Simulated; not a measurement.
What PBE and RPA@PBE cost for Ag2Te

Ag2Te has 3 atoms, and is taken here as neutral and with spin multiplicity 5, which need not be its ground state. A run at the RPA@PBE/def2-TZVP level (130 basis functions) took 4.1 s, on 4 threads of an Arm Neoverse V2, building on an earlier run. Every run below took under a minute.

Neighbour distances: Ag–Te 2.88 Å, Ag–Ag 2.72 Å. Single points, run with an electronic-structure code. Settings: def2-TZVP (130 functions); unrestricted; no search from other starts; core potential; started from an earlier run. Each one ran with 4 threads of an Arm Neoverse V2.

Method      Energy (hartree)  Correlation energy (hartree)  Wall time  Notes
LDA         −561.05302        –                             1.1 s
PBE-D4      −561.97969        –                             1.9 s
r²SCAN-D4   −562.16040        –                             5.0 s
PBE0-D4     −561.94788        –                             3.6 s
r²SCANh-D4  −562.11309        –                             5.5 s
ωB97X-V     −561.84711        –                             20 s
MP2         −560.57323        −1.37503                      2.0 s      4 frozen orbitals
RPA@PBE     −560.92325        −1.81479                      4.1 s      4 frozen orbitals

No ratio to PBE-D4 is drawn for the higher levels, because of a start from an earlier run.

The RPA@PBE run was launched with:
    dft run in.yaml --threads 4 --pin off --events-out ev --progress --plain --max-ram 3916MiB

Times are wall-clock times, each measured once on a shared host, where other jobs can slow it. The program was a development build of December 2026, and later builds may differ in speed. The results hold for the settings shown, and need not be converged.
